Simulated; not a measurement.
# SnHOBrClF at 4 levels of theory: results, times and hardware

SnHOBrClF (SMILES [OH][Sn]([F])([Cl])[Br]) has 6 atoms, and is taken here as neutral and with spin multiplicity 3, which need not be its ground state. A run at the MP2/def2-SVP level (109 basis functions) finished in 1.9 min, on 1 thread of an Arm Neoverse V2.

Neighbour distances include: Sn–Br 2.44 Å, Sn–Cl 2.28 Å, Sn–F 1.90 Å, Sn–O 1.93 Å. Single points, computed with an electronic-structure code. Settings: def2-SVP (109 functions); unrestricted; core potential. Hardware for each run: 1 thread of an Arm Neoverse V2.

| Method | Energy (hartree) | Correlation energy (hartree) | Wall time | Notes |
| --- | --- | --- | --- | --- |
| PBE | −3422.94183 | – | 67 s |  |
| SVWN5 | −3417.16936 | – | 52 s |  |
| HF | −3419.48017 | – | 82 s |  |
| MP2 | −3420.28068 | −0.80050 | 1.9 min | 20 frozen orbitals |

No ratio to PBE is drawn for MP2, because of searches for a lower state.

The MP2 run was launched with `dft run molecule.yaml --threads 1 --pin off --max-ram 2610MiB --events-out events.jsonl --progress --plain --runs-dir runs`.

Times are wall-clock times, each measured once on a host shared with other jobs, which makes it rough. The times of the program are those of a development build of December 2026. Unless noted, its times include a search for a lower state from other starts. The results hold for the settings shown, and need not be converged.
